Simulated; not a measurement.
# Al2SnH2O: results and run times by method

Al2SnH2O has 6 atoms, and is taken here as neutral and with spin multiplicity 3, which need not be its ground state. A run at the r²SCAN-D4/def2-SVP level (86 basis functions) needed 6.9 s, on 1 thread of an Arm Neoverse V1.

Neighbour distances: Al–Sn 2.60 Å, Al–O 1.66 to 1.71 Å, Sn–H 2.10 Å, Al–H 1.56 to 1.82 Å. Single points, computed with an electronic-structure code. Settings: unrestricted. Each one ran with 1 thread of an Arm Neoverse V1.
- r²SCAN-D4 (def2-SVP, 86 functions; no search from other starts; core potential): 6.9 s; energy −775.41241 hartree
- HF (STO-3G, 52 functions): 3.0 s; energy −6516.27271 hartree

No ratio is drawn from the two times, since the runs differ in settings.

The r²SCAN-D4/def2-SVP run was launched with `dft run input.yaml --threads 1 --pin off --max-ram 2610MiB --events-out events.jsonl --progress --plain --runs-dir runs`.

Each time is the wall time of a single run on a host shared with other jobs, which makes it rough. The times of the program are those of a development build of December 2026. Unless noted, its times include a search for a lower state from other starts. The results hold for the settings shown, and need not be converged.
